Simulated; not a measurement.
# Timings for CBF5O: B3LYP5 and PBE0

CBF5O has 8 atoms, and is taken here with a charge of +1 and with spin multiplicity 2. A run at the PBE0/def2-SVPD level (178 basis functions) finished in 34 s, on 2 threads of an Arm Neoverse V1. Every run below took under a minute.

Neighbour distances: C–F 1.32 to 1.33 Å, C–O 1.35 Å, B–F 1.31 Å, B–O 1.37 Å. Single point, run with an electronic-structure code. Settings: def2-SVPD (178 functions); unrestricted. PBE0 took 34 s on 2 threads of an Arm Neoverse V1. Result: energy −635.99119 hartree.

Another geometry was used too. Neighbour distances: C–F 1.32 to 1.33 Å, B–F 1.31 Å, C–O 1.35 Å, B–O 1.37 Å. Single point with forces, computed with an electronic-structure code. Settings: aug-cc-pVDZ (184 functions); unrestricted. B3LYP5 took 33 s on 4 threads of an Arm Neoverse V2. Result: energy −636.89872 hartree.

The PBE0/def2-SVPD run was launched with `dft run input.yaml --threads 2 --pin off --max-ram 5220MiB --events-out events.jsonl --progress --plain --runs-dir runs`.

Each time is the wall time of a single run on a host shared with other jobs, which makes it rough. The times of the program are those of a development build of December 2026. Unless noted, its times include a search for a lower state from other starts. Results belong to these settings; their convergence is not shown here.
